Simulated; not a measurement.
# SrGa2Te4 at 2 levels of theory: results, times and hardware

The system is a crystal of composition SrGa2Te4. A relaxation of cell and atoms at the r²SCAN+rVV10 level (7 atoms, 4×4×4 k mesh) took 68 s, on 4 threads of an Arm Neoverse V2.

Starting cell: 7 atoms, space group I-4, edges of 6.758 Å, angles of 114.7°, 114.7° and 99.5°, 33.20 Å³ per atom. Relaxation of cell and atoms, computed with an electronic-structure code. Settings: plane waves to 500 eV with PAW; a 4×4×4 k mesh; no spin polarisation. r²SCAN+rVV10 took 68 s on 4 threads of an Arm Neoverse V2. Result: relaxed volume 33.94 Å³/atom, gap 1.90 eV.

Starting cell: 7 atoms, space group I-4, edges of 7.440 Å, angles of 130.2°, 130.2° and 73.1°, 33.54 Å³ per atom. Relaxation of cell and atoms, run with an electronic-structure code. Further output: fields on a grid. Settings: plane waves to 420 eV with PAW; a 6×6×6 k mesh; no spin polarisation. PBEsol took 3.4 min on 4 threads of an Arm Neoverse V2. Result: relaxed volume 33.20 Å³/atom, gap 1.55 eV.

The r²SCAN+rVV10 run was launched with `dft run input.yaml --threads 4 --pin off --max-ram 4608MiB --backend cpu --events-out ev --progress --plain --runs-dir out`.

Times are wall-clock times, each measured once on a host shared with other jobs, which makes it rough. The program was a development build of December 2026, and later builds may differ in speed. Gaps are read on the k mesh, which can miss the band edges. Results belong to these settings; their convergence is not shown here.
